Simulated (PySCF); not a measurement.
# What OLYP and PBE0 cost for C5H6F3N2

C5H6F3N2 (SMILES C[n+]1cc[nH]c1C(F)(F)F) has 16 atoms, and is taken here with a charge of +1 and with spin multiplicity 1. An NMR calculation at the PBE0/pcSseg-1 level (200 basis functions) finished in 35 s in PySCF, on 1 thread of an Arm Neoverse V1. Every run below took under a minute.

Neighbour distances include: C–F 1.33 Å, C–N 1.33 to 1.44 Å, C–C 1.37 to 1.51 Å, N–H 1.02 Å. NMR calculations, computed with PySCF 2.14.0 (with in-house routines). Settings: pcSseg-1 (200 functions); density fitting. Each one ran with 1 thread of an Arm Neoverse V1.

| Method | Mean C shielding (ppm) | Mean H shielding (ppm) | HOMO–LUMO gap (eV) | Wall time | Notes |
| --- | --- | --- | --- | --- | --- |
| OLYP | 74.9 | 25.35 | 4.78 | 52 s | also field gradients and a triplet excitation |
| B97-2 | 75.1 | 25.30 | 6.46 | 33 s |  |
| PBE0 | 74.0 | 25.17 | 6.79 | 35 s | also field gradients |

No ratio to OLYP is drawn for B97-2 or PBE0, since the runs differ in settings.

Each time is the wall time of a single run on a host shared with other jobs, which makes it rough. Results belong to these settings; their convergence is not shown here.
